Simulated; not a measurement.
# The cost of calculations on B3SiH5

B3SiH5 has 9 atoms, and is taken here as neutral and with spin multiplicity 1. A run at the CCSD(T)/def2-TZVPP level (205 basis functions) needed 47 s, on 2 threads of an Arm Neoverse V2.

Neighbour distances: B–Si 1.79 to 1.87 Å, B–B 1.65 to 1.84 Å, Si–H 1.47 Å, B–H 1.19 to 1.26 Å. Single points, run with an electronic-structure code. Settings: def2-TZVPP (205 functions). Each one ran with 2 threads of an Arm Neoverse V2.
- PBE-D4: 2.4 s; energy −366.70699 hartree
- r²SCAN-D4: 5.0 s; energy −366.90267 hartree
- B3LYP-D4: 3.0 s; energy −367.02004 hartree
- PBE0-D4: 3.0 s; energy −366.75193 hartree, HOMO–LUMO gap 5.63 eV
- ωB97M-V: 9.5 s; energy −366.90027 hartree
- CCSD(T) (8 frozen orbitals): 47 s; energy −366.30904 hartree, correlation energy −0.51865 hartree

On like hardware and at like settings, r²SCAN-D4 took about 2.1 times as long as PBE-D4, ωB97M-V about 4.0 times and CCSD(T) about 20 times.

The CCSD(T) run was launched with `dft run in.yaml --threads 2 --pin off --events-out ev --progress --plain --max-ram 4352MiB`.

Each time is the wall time of a single run on a host shared with other jobs, which makes it rough. The program was a development build of December 2026, and later builds may differ in speed. Unless noted, its times include a search for a lower state from other starts. Results belong to these settings; their convergence is not shown here.
